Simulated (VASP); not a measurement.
# GaAlTe2: results and run times by method

The system is a crystal of composition GaAlTe2. A run at the r²SCAN level (8 atoms, 4×4×4 k mesh) finished in 5.6 min in VASP, with 1 MPI rank on an Intel Xeon Platinum 8559C (Emerald Rapids). Every run below took under ten minutes.

Cell: 8 atoms, space group I-42d, edges of 6.221, 6.221 and 7.315 Å, angles of 64.8°, 64.8° and 90°, 28.28 Å³ per atom. Single points with forces and stress, computed with VASP 6.6.1. Settings: plane waves to 520 eV with PAW (Al, Ga_d, Te); no spin polarisation. Hardware for each run: 1 MPI rank on an Intel Xeon Platinum 8559C (Emerald Rapids).

| Method | k mesh | Gap (eV) | Pressure (GPa) | Largest force (eV/Å) | Wall time | Notes |
| --- | --- | --- | --- | --- | --- | --- |
| LDA | 4×4×4 | none | 6.0 | 0.771 | 62 s |  |
| PBEsol | 6×6×6 | none | 7.1 | 0.735 | 2.6 min | also fields on a grid |
| r²SCAN | 4×4×4 | none | 8.5 | 1.023 | 5.6 min |  |

No ratio to LDA is drawn for r²SCAN, since the runs differ in settings. The forces show that the atoms are well away from equilibrium.

The r²SCAN run was launched with `mpirun -np 1 vasp_std > vasp.out`.

Each time is the wall time of a single run on a host shared with other jobs, which makes it rough. The results hold for the settings shown, and need not be converged.
